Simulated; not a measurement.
What PBE and CCSD(T) cost for C2H7AlGe

C2H7AlGe (SMILES C[CH]1[AlH][GeH2]1) has 11 atoms, and is taken here as neutral and with spin multiplicity 1. A run at the CCSD(T)/def2-TZVPP level (250 basis functions) needed 2.7 min, on 4 threads of an Arm Neoverse V1. Every run below took under five minutes.

Neighbour distances include: Al–Ge 2.37 Å, Ge–C 2.05 Å, Al–C 1.94 Å, C–C 1.51 Å. Single points, computed with an electronic-structure code. Hardware for each run: 4 threads of an Arm Neoverse V1.

Method     Basis                       Energy (hartree)  Correlation energy (hartree)  HOMO–LUMO gap (eV)  Dipole (D)  Wall time  Notes
PBE-D4     def2-TZVPP (250 functions)  −2399.27032       –                             2.56                1.15        2.8 s      also forces
r²SCAN-D4  def2-TZVPP (250 functions)  −2399.74570       –                             3.00                1.24        6.0 s      also forces
B3LYP-D4   def2-TZVPP (250 functions)  −2399.91977       –                             3.90                1.22        5.5 s      also forces
PBE0-D4    def2-TZVPP (250 functions)  −2399.36155       –                             4.25                –           3.7 s
ωB97X-V    def2-TZVPP (250 functions)  −2399.57593       –                             8.27                –           9.5 s
B2PLYP     def2-TZVPP (250 functions)  −2399.26302       –                             –                   –           6.5 s      16 frozen orbitals
MP2        def2-QZVPP (483 functions)  −2398.09029       −0.97713                      –                   –           28 s       16 frozen orbitals
CCSD(T)    def2-TZVPP (250 functions)  −2397.81602       −0.75501                      –                   –           2.7 min    16 frozen orbitals

On like hardware and at like settings, r²SCAN-D4/def2-TZVPP took about 2.2 times as long as PBE-D4/def2-TZVPP, and B3LYP-D4/def2-TZVPP about 2.0 times. No ratio to PBE-D4/def2-TZVPP is drawn for the other higher levels, since the runs differ in settings.

The CCSD(T)/def2-TZVPP run was launched with:
    dft run in.yaml --threads 4 --pin off --events-out ev --progress --plain --max-ram 10444MiB

Times are wall-clock times, each measured once on a shared host, where other jobs can slow it. The program was a development build of December 2026, and later builds may differ in speed. Unless noted, its times include a search for a lower state from other starts. Results belong to these settings; their convergence is not shown here.
